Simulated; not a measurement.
# How long does HSE06 take for B8P8?

The system is an interface cell of composition B8P8. A run at the HSE06 level (16 atoms, 9×9×1 k mesh) needed 87 s, on 4 threads of an Arm Neoverse N1.

Cell: 16 atoms, edges of 3.216, 3.216 and 21.052 Å, angles of 90°, 90° and 120°. Single points with fields on a grid, run with an electronic-structure code. Settings: plane waves to 420 eV with PAW (an earlier set); no spin polarisation. Hardware for each run: 4 threads of an Arm Neoverse N1.

| Method | k mesh | Gap (eV) | Wall time | Notes |
| --- | --- | --- | --- | --- |
| PBE-D3(BJ) | 12×12×2 | 1.38 | 20 s | also forces |
| HSE06 | 9×9×1 | 2.09 | 87 s |  |

No cost ratio is given, since the runs differ in settings.

Another structure of this composition, at the start: 16 atoms, edges of 3.204, 3.204 and 20.926 Å, angles of 90°, 90° and 120°. Relaxation of the atoms and part of the cell, computed with an electronic-structure code. Settings: plane waves to 500 eV with PAW (an earlier set); an 8×8×2 k mesh; no spin polarisation. r²SCAN+rVV10 took 72 s on 4 threads of an Intel Xeon Platinum 8488C (Sapphire Rapids). Result: gap 1.46 eV.

The HSE06 run was launched with `dft run input.yaml --threads 4 --pin off --max-ram 12288MiB --backend cpu --events-out ev --progress --plain --runs-dir out`.

Times are wall-clock times, each measured once on a host shared with other jobs, which makes it rough. The times of the program are those of a development build of December 2026. Gaps lie between the cell's highest filled and lowest empty level on the k mesh. Results belong to these settings; their convergence is not shown here.
